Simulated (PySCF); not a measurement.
# Timings for C5H10O2: PBE and PBE0

C5H10O2 (SMILES COC1CCOC1) has 17 atoms, and is taken here as neutral and with spin multiplicity 1. An NMR calculation at the PBE0/pcSseg-1 level (169 basis functions) took 19 s in PySCF, on 1 thread of an Arm Neoverse V1. Every run below took under a minute.

Neighbour distances: C–O 1.40 to 1.41 Å, C–C 1.53 to 1.55 Å, C–H 1.09 to 1.10 Å. NMR calculation, computed with PySCF 2.14.0 (with in-house routines). Settings: pcSseg-1 (169 functions); density fitting. PBE0 took 19 s on 1 thread of an Arm Neoverse V1. Result: mean C shielding 120.2 ppm, mean H shielding 28.34 ppm, HOMO–LUMO gap 8.41 eV.

Another geometry was used too. Neighbour distances: C–O 1.41 Å, C–C 1.53 to 1.55 Å, C–H 1.09 to 1.10 Å. NMR calculation, run with PySCF 2.14.0 (with in-house routines). Settings: pcSseg-1 (169 functions); density fitting. PBE took 30 s on 1 thread of an Arm Neoverse V1. Result: mean C shielding 118.4 ppm, mean H shielding 28.03 ppm, HOMO–LUMO gap 6.05 eV.

Times are wall-clock times, each measured once on a host shared with other jobs, which makes it rough. Results belong to these settings; their convergence is not shown here.
